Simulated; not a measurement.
# The cost of calculations on C18H19NOS

C18H19NOS (SMILES CC(=O)SCCCCn1c2ccccc2c2ccccc21) has 40 atoms, and is taken here as neutral and with spin multiplicity 1. A run at the RPA@PBE/def2-SVP level (393 basis functions) took 7.5 s, on one NVIDIA H100 GPU and 2 threads of an AMD EPYC 7R13 (Zen 3), building on an earlier run. Every run below took under ten seconds.

Neighbour distances include: C–S 1.81 to 1.83 Å, C–O 1.22 Å, C–N 1.39 to 1.45 Å, C–C 1.40 to 1.53 Å. Single points, run with an electronic-structure code. Settings: no search from other starts. Each run used one NVIDIA H100 GPU and 2 threads of an AMD EPYC 7R13 (Zen 3).

| Method | Basis | Energy (hartree) | Correlation energy (hartree) | HOMO–LUMO gap (eV) | Dipole (D) | Wall time | Notes |
| --- | --- | --- | --- | --- | --- | --- | --- |
| PBE-D4 | def2-SVP (393 functions) | −1223.69389 | – | 3.24 | – | 6.0 s | started from an earlier run |
| r²SCAN-D4 | def2-TZVP (771 functions) | −1225.39434 | – | 3.43 | 2.90 | 8.5 s | density fitting; started from an earlier run; also forces |
| HF | 6-31G (231 functions) | −1219.17482 | – | 10.22 | – | 3.2 s |  |
| B3LYP-D4 | 6-31G (231 functions) | −1225.39932 | – | 4.54 | – | 4.1 s |  |
| PBE0-D4 | def2-SVP (393 functions) | −1223.79785 | – | 4.92 | – | 4.3 s | started from an earlier run |
| PBE-QIDH | def2-TZVP (771 functions) | −1224.51832 | – | – | – | 9.0 s | 25 frozen orbitals; density fitting; started from an earlier run |
| MP2 | def2-SVP (393 functions) | −1221.69786 | −2.87108 | – | – | 4.6 s | 25 frozen orbitals; started from an earlier run |
| RPA@PBE | def2-SVP (393 functions) | −1223.16348 | −4.49558 | – | – | 7.5 s | 25 frozen orbitals; started from an earlier run |

No ratio to PBE-D4/def2-SVP is drawn for the higher levels, because of different settings or a start from an earlier run.

The RPA@PBE/def2-SVP run was launched with `dft run in.yaml --threads 2 --pin off --events-out ev --progress --plain --max-ram 20480MiB --backend cuda --devices 0, --max-vram 18GiB`.

Each time is the wall time of a single run on a shared host, where other jobs can slow it. Other jobs may have used the GPU too. The times of the program are those of a development build of December 2026. The results hold for the settings shown, and need not be converged.
